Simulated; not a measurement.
# BSi2H3O: results and run times by method

BSi2H3O (SMILES BO[SiH]=[Si]) has 7 atoms, and is taken here as neutral and with spin multiplicity 3, which need not be its ground state. A run at the r²SCAN-D4/def2-SVP level (79 basis functions) finished in 2.2 s, on 2 threads of an Arm Neoverse V1. Every run below took under ten seconds.

Neighbour distances include: Si–Si 2.20 Å, Si–O 1.64 Å, B–O 1.30 Å, Si–H 1.48 Å. Single points, computed with an electronic-structure code. Settings: unrestricted. Hardware for each run: 2 threads of an Arm Neoverse V1.
- r²SCAN-D4 (def2-SVP, 79 functions; no search from other starts): 2.2 s; energy −680.43780 hartree
- HF (STO-3G, 31 functions): 0.24 s; energy −671.08509 hartree

No ratio is drawn from the two times, since the runs differ in settings.

The r²SCAN-D4/def2-SVP run was launched with `dft run input.yaml --threads 2 --pin off --max-ram 4350MiB --events-out events.jsonl --progress --plain --runs-dir runs`.

Each time is the wall time of a single run on a host shared with other jobs, which makes it rough. The program was a development build of December 2026, and later builds may differ in speed. Unless noted, its times include a search for a lower state from other starts. The results hold for the settings shown, and need not be converged.
